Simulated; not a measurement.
# How long does r²SCAN take for C3H9ClSn?

C3H9ClSn (SMILES C[C](C)(Cl)[SnH3]) has 14 atoms, and is taken here as neutral and with spin multiplicity 1. A run at the r²SCAN-D4/def2-SVP level (131 basis functions) took 3.3 s, on 2 threads of an Arm Neoverse V1. Every run below took under ten seconds.

Neighbour distances include: Sn–C 2.21 Å, C–Cl 1.79 Å, C–C 1.51 Å, Sn–H 1.66 to 1.68 Å. Single points, computed with an electronic-structure code. Each one ran with 2 threads of an Arm Neoverse V1.
- r²SCAN-D4 (def2-SVP, 131 functions; no search from other starts; core potential): 3.3 s; energy −793.94107 hartree
- HF (STO-3G, 60 functions): 0.68 s; energy −6535.35855 hartree

No ratio is drawn from the two times, since the runs differ in settings.

The r²SCAN-D4/def2-SVP run was launched with `dft run input.yaml --threads 2 --pin off --max-ram 4350MiB --events-out events.jsonl --progress --plain --runs-dir runs`.

Each time is the wall time of a single run on a host shared with other jobs, which makes it rough. The times of the program are those of a development build of December 2026. Unless noted, its times include a search for a lower state from other starts. Results belong to these settings; their convergence is not shown here.
